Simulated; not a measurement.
# C3H6BClO: results and run times by method

C3H6BClO has 12 atoms, and is taken here as neutral and with spin multiplicity 1. A run at the r²SCAN-D4/def2-SVP level (118 basis functions) needed 5.1 s, on 2 threads of an AMD EPYC (Zen 3). Every run below took under ten seconds.

Neighbour distances include: C–Cl 1.79 Å, B–Cl 2.11 Å, C–O 1.42 to 1.45 Å, C–C 1.52 to 1.53 Å. Single points, computed with an electronic-structure code. Each run used 2 threads of an AMD EPYC (Zen 3).
- r²SCAN-D4 (def2-SVP, 118 functions; no search from other starts): 5.1 s; energy −677.64958 hartree, HOMO–LUMO gap 4.63 eV
- HF (STO-3G, 40 functions): 0.98 s; energy −668.45749 hartree

No ratio is drawn from the two times, since the runs differ in settings.

The r²SCAN-D4/def2-SVP run was launched with `dft run input.yaml --threads 2 --pin off --max-ram 5220MiB --events-out events.jsonl --progress --plain --runs-dir runs`.

Each time is the wall time of a single run on a shared host, where other jobs can slow it. The times of the program are those of a development build of December 2026. Unless noted, its times include a search for a lower state from other starts. Results belong to these settings; their convergence is not shown here.
